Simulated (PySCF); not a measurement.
# Si3P2H10SO5 at 2 levels of theory: results, times and hardware

Si3P2H10SO5 (SMILES O=P(O)(O)O[Si](O)(P[SiH3])S[SiH3]) has 21 atoms, and is taken here as neutral and with spin multiplicity 1. An NMR calculation at the PBE0/pcSseg-1 level (279 basis functions) took 96 s in PySCF, on 1 thread of an Arm Neoverse V2. Every run below took under five minutes.

Neighbour distances include: Si–S 2.13 to 2.16 Å, Si–P 2.22 to 2.24 Å, P–O 1.46 to 1.59 Å, Si–O 1.61 to 1.66 Å. NMR calculations with field gradients, computed with PySCF 2.14.0 (with in-house routines). Settings: density fitting. Each run used 1 thread of an Arm Neoverse V2.
- KT3 (def2-SVP, 228 functions): 74 s; mean H shielding 27.87 ppm, HOMO–LUMO gap 5.35 eV
- PBE0 (pcSseg-1, 279 functions; also fields on a grid): 96 s; mean H shielding 27.49 ppm, HOMO–LUMO gap 7.11 eV

No ratio is drawn from the two times, since the runs differ in settings.

Each time is the wall time of a single run on a shared host, where other jobs can slow it. Results belong to these settings; their convergence is not shown here.
